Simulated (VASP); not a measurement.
# The cost of calculations on PuP

The system is a crystal of composition PuP. A run at the HSE06 level (2 atoms, 6×6×6 k mesh) needed 26 min in VASP, with 4 MPI ranks on an Intel Xeon Platinum 8488C (Sapphire Rapids).

Cell: 2 atoms, space group F-43m, edges of 4.563 Å, angles of 60°, 33.58 Å³ per atom. Single points, computed with VASP 6.6.1. Settings: a 6×6×6 k mesh.
- PBE+U (plane waves to 500 eV with PAW (P, Pu); U = 4 eV on Pu; no spin polarisation; also fields on a grid): 27 s with 1 MPI rank on an Intel Xeon Platinum 8375C (Ice Lake); no gap, pressure −6.0 GPa
- HSE06 (plane waves to 450 eV with PAW (P, Pu); spin-polarised; also populations): 26 min with 4 MPI ranks on an Intel Xeon Platinum 8488C (Sapphire Rapids); no gap, pressure −3.0 GPa, net moment 5.00 μB

No cost ratio is given, since the runs differ in hardware and settings. The time of HSE06 includes a first step with PBE, which took 20 s.

Each step of the HSE06 run was launched with `mpirun -np 4 vasp_std > vasp.out`.

Each time is the wall time of a single run on a shared host, where other jobs can slow it. Some runs may not have reached the lowest state. Results belong to these settings; their convergence is not shown here.
